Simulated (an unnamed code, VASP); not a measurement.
# PbTeO: results and run times by method

The system is a slab of composition PbTeO. A run at the HSE06 level (3 atoms, 6×6×1 k mesh) finished in 1.7 min in the unnamed code, on 4 threads of an Arm Neoverse V1.

Cell: 3 atoms, edges of 3.447, 3.447 and 32.143 Å, angles of 90°, 90° and 120°. Single points with forces and stress, computed with the unnamed code. Settings: no spin polarisation. Hardware for each run: 4 threads of an Arm Neoverse V1.

| Method | Basis | k mesh | Gap (eV) | Largest force (eV/Å) | Wall time | Notes |
| --- | --- | --- | --- | --- | --- | --- |
| PBE | PAW, 420 eV | 12×12×1 | none | 0.352 | 8.2 s | also bands on a path |
| r²SCAN | PAW, 500 eV | 12×12×1 | none | 0.003 | 16 s | also bands on a path |
| HSE06 | PAW, 420 eV | 6×6×1 | none | 0.320 | 1.7 min |  |

No ratio to PBE is drawn for r²SCAN or HSE06, since the runs differ in settings.

The cell is the same as above. Single points with forces and stress, computed with VASP 6.6.1. Settings: no spin polarisation.

| Method | Basis | k mesh | Gap (eV) | Largest force (eV/Å) | Notes |
| --- | --- | --- | --- | --- | --- |
| PBE | PAW (O, Pb_d, Te), 520 eV | 12×12×1 | none | 0.383 | also fields on a grid |
| r²SCAN | PAW (O, Pb_d, Te), 580 eV | 12×12×1 | none | 0.091 |  |
| HSE06 | PAW (O, Pb_d, Te), 520 eV | 6×6×1 | none | 0.263 | also fields on a grid |

Another structure of this composition, at the start: 3 atoms, edges of 3.498, 3.498 and 29.776 Å, angles of 90°, 90° and 120°. Relaxation of the atoms and part of the cell, computed with the unnamed code. Further output: fields on a grid. Settings: plane waves to 500 eV with PAW; a 12×12×1 k mesh; no spin polarisation. r²SCAN took 59 s on 4 threads of an Arm Neoverse V1. Result: no gap.

The HSE06 (unnamed code) run was launched with `dft run input.yaml --threads 4 --pin off --max-ram 5529MiB --backend cpu --events-out ev --progress --plain --runs-dir out`.

Each time is the wall time of a single run on a host shared with other jobs, which makes it rough. The times of the unnamed code are those of a development build of December 2026. Results belong to these settings; their convergence is not shown here.
